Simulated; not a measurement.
# CH6Cl2InN: results and run times by method

CH6Cl2InN (SMILES [CH3][In-]([NH3+])([Cl])[Cl]) has 11 atoms, and is taken here as neutral and with spin multiplicity 1. A run at the CCSD(T)/def2-TZVPP level (280 basis functions) took 5.7 min, on 4 threads of an Arm Neoverse V2. Every run below took under ten minutes.

Neighbour distances include: In–Cl 2.37 Å, In–N 2.33 Å, In–C 2.13 Å, N–H 1.01 to 1.02 Å. Single points, run with an electronic-structure code. Settings: core potential. Each run used 4 threads of an Arm Neoverse V2.

| Method | Basis | Energy (hartree) | Correlation energy (hartree) | HOMO–LUMO gap (eV) | Dipole (D) | Wall time | Notes |
| --- | --- | --- | --- | --- | --- | --- | --- |
| BLYP-D4 | def2-TZVPP (280 functions) | −1207.13387 | – | 4.91 | – | 2.4 s |  |
| revPBE-D4 | def2-TZVPP (280 functions) | −1207.08732 | – | 5.10 | – | 2.3 s |  |
| B97M-V | def2-TZVPP (280 functions) | −1206.97751 | – | 5.61 | – | 11 s |  |
| r²SCAN-D4 | def2-TZVPP (280 functions) | −1207.17826 | – | 5.73 | 5.95 | 5.5 s | also forces |
| HSE06-D4 | def2-TZVPP (280 functions) | −1206.78702 | – | 6.43 | – | 4.1 s |  |
| LC-ωPBE | def2-TZVPP (280 functions) | −1206.94781 | – | 12.01 | – | 3.0 s |  |
| PBE0-D4 | def2-TZVPP (280 functions) | −1206.80996 | – | 7.20 | – | 4.0 s |  |
| B2PLYP | def2-TZVPP (280 functions) | −1206.66232 | – | – | – | 6.5 s | 16 frozen orbitals |
| MP2 | def2-QZVPP (516 functions) | −1205.60458 | −1.33360 | – | – | 24 s | 16 frozen orbitals |
| RPA@PBE | def2-TZVPP (280 functions) | −1205.87566 | −1.70154 | – | – | 7.0 s | 16 frozen orbitals |
| CCSD(T) | def2-TZVPP (280 functions) | −1205.40518 | −1.16560 | – | – | 5.7 min | 16 frozen orbitals |

At the same numerical settings on the same kind of machine, B2PLYP/def2-TZVPP took about 2.8 times as long as BLYP-D4/def2-TZVPP, RPA@PBE/def2-TZVPP about 3.0 times and CCSD(T)/def2-TZVPP about 140 times. No ratio to BLYP-D4/def2-TZVPP is drawn for r²SCAN-D4/def2-TZVPP or MP2/def2-QZVPP, since the runs differ in settings.

The CCSD(T)/def2-TZVPP run was launched with `dft run in.yaml --threads 4 --pin off --events-out ev --progress --plain --max-ram 11315MiB`.

Each time is the wall time of a single run on a host shared with other jobs, which makes it rough. The times of the program are those of a development build of December 2026. Unless noted, its times include a search for a lower state from other starts. The results hold for the settings shown, and need not be converged.
